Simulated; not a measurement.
# Ba3CaTa2O9 at 2 levels of theory: results, times and hardware

The system is a crystal of composition Ba3CaTa2O9. A run at the r²SCAN level (15 atoms, 5×5×4 k mesh) took 65 s, on 1 thread of an Arm Neoverse V1.

Cell: 15 atoms, space group P-3m1, edges of 5.973, 5.973 and 7.368 Å, angles of 90°, 90° and 120°, 15.18 Å³ per atom. Single points with forces, stress, populations, fields on a grid and field gradients, run with an electronic-structure code. Settings: a 5×5×4 k mesh; no spin polarisation. Each one ran with 1 thread of an Arm Neoverse V1.
- PBE (plane waves to 420 eV with PAW): 35 s; gap 3.30 eV, pressure −1.5 GPa, largest force 0.176 eV/Å
- r²SCAN (plane waves to 500 eV with PAW): 65 s; gap 3.74 eV, pressure −4.9 GPa, largest force 0.457 eV/Å

No cost ratio is given, since the runs differ in settings.

The r²SCAN run was launched with `dft run input.yaml --threads 1 --pin off --max-ram 2560MiB --backend cpu --events-out ev --progress --plain --runs-dir out`.

Each time is the wall time of a single run on a host shared with other jobs, which makes it rough. The times of the program are those of a development build of December 2026. Gaps are read on the k mesh, which can miss the band edges. Results belong to these settings; their convergence is not shown here.
